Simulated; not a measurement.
# What r²SCAN and CCSD(T) cost for CH4F3GeN

CH4F3GeN (SMILES N[CH2][Ge]([F])([F])[F]) has 10 atoms, and is taken here as neutral and with spin multiplicity 1. A run at the CCSD(T)/def2-SVP level (122 basis functions) needed 34 s, on 2 threads of an Arm Neoverse V2. Every run below took under a minute.

Neighbour distances include: Ge–F 1.72 to 1.73 Å, Ge–C 1.95 Å, C–N 1.44 Å, N–H 1.02 Å. Single points, computed with an electronic-structure code. Each one ran with 2 threads of an Arm Neoverse V2.
- MP2 (def2-TZVPP, 259 functions; 14 frozen orbitals): 8.4 s; energy −2470.01462 hartree, correlation energy −1.38380 hartree
- CCSD(T) (def2-SVP, 122 functions; 14 frozen orbitals): 34 s; energy −2468.99986 hartree, correlation energy −1.13663 hartree

No cost ratio is given, since the runs differ in settings.

Another geometry was used too. Neighbour distances include: Ge–F 1.81 to 1.82 Å, Ge–C 2.30 Å, C–N 1.34 Å, N–H 1.01 Å. Single point, run with an electronic-structure code. Settings: def2-SVP (122 functions); no search from other starts. r²SCAN-D4 took 2.7 s on 2 threads of an Arm Neoverse V2. Result: energy −2471.13202 hartree, HOMO–LUMO gap 3.57 eV.

The CCSD(T)/def2-SVP run was launched with `dft run input.yaml --threads 2 --pin off --max-ram 5220MiB --events-out events.jsonl --progress --plain --runs-dir runs`.

Each time is the wall time of a single run on a host shared with other jobs, which makes it rough. The program was a development build of December 2026, and later builds may differ in speed. Unless noted, its times include a search for a lower state from other starts. Results belong to these settings; their convergence is not shown here.
